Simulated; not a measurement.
# What PBE and r²SCAN cost for MgNb2O4

The system is a crystal of composition MgNb2O4. A run at the r²SCAN level (14 atoms, 14×14×4 k mesh) finished in 3.0 min, on 1 thread of an Arm Neoverse V2. Every run below took under ten minutes.

Cell: 14 atoms, space group Cmcm, edges of 5.168, 5.168 and 10.569 Å, angles of 90°, 90° and 148.3°, 10.59 Å³ per atom. Single points with forces and stress, run with an electronic-structure code. Settings: a 14×14×4 k mesh; no spin polarisation. Each run used 1 thread of an Arm Neoverse V2.
- PBE (plane waves to 420 eV with PAW; also bands on a path, DOS, populations and fields on a grid): 6.0 min; no gap, pressure 0.0 GPa, largest force 0.004 eV/Å
- r²SCAN (plane waves to 500 eV with PAW): 3.0 min; no gap, pressure −4.5 GPa, largest force 0.258 eV/Å

No cost ratio is given, since the runs differ in settings.

The r²SCAN run was launched with `dft run input.yaml --threads 1 --pin off --max-ram 2560MiB --backend cpu --events-out ev --progress --plain --runs-dir out`.

Times are wall-clock times, each measured once on a shared host, where other jobs can slow it. The times of the program are those of a development build of December 2026. The results hold for the settings shown, and need not be converged.
